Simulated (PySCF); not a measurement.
# The cost of calculations on LaNH3F3

LaNH3F3 has 8 atoms, and is taken here with a charge of −1 and with spin multiplicity 1. A run at the B3LYP level (102 basis functions) took 5.3 s in PySCF, on 2 threads of an Arm Neoverse V1, building on an earlier run. Every run below took under ten seconds.

Neighbour distances: La–F 2.32 Å, La–N 2.89 Å, N–H 1.02 Å. Single points with forces, computed with PySCF 2.14.0. Settings: La lcecp-0-SVP with ECP47, F def2-SVP, N def2-SVP, H def2-SVP (102 functions); density fitting; one f electron in the core, outside the multiplicity; started from an earlier run. Each run used 2 threads of an Arm Neoverse V1.
- TPSS: 8.5 s; energy −382.16699 hartree, HOMO–LUMO gap 3.47 eV
- B3LYP: 5.3 s; energy −382.15327 hartree, HOMO–LUMO gap 5.02 eV

No ratio is drawn from the two times, because of a start from an earlier run.

The B3LYP run was launched with `OMP_NUM_THREADS=2 python run.py`.

Times are wall-clock times, each measured once on a host shared with other jobs, which makes it rough. The results hold for the settings shown, and need not be converged.
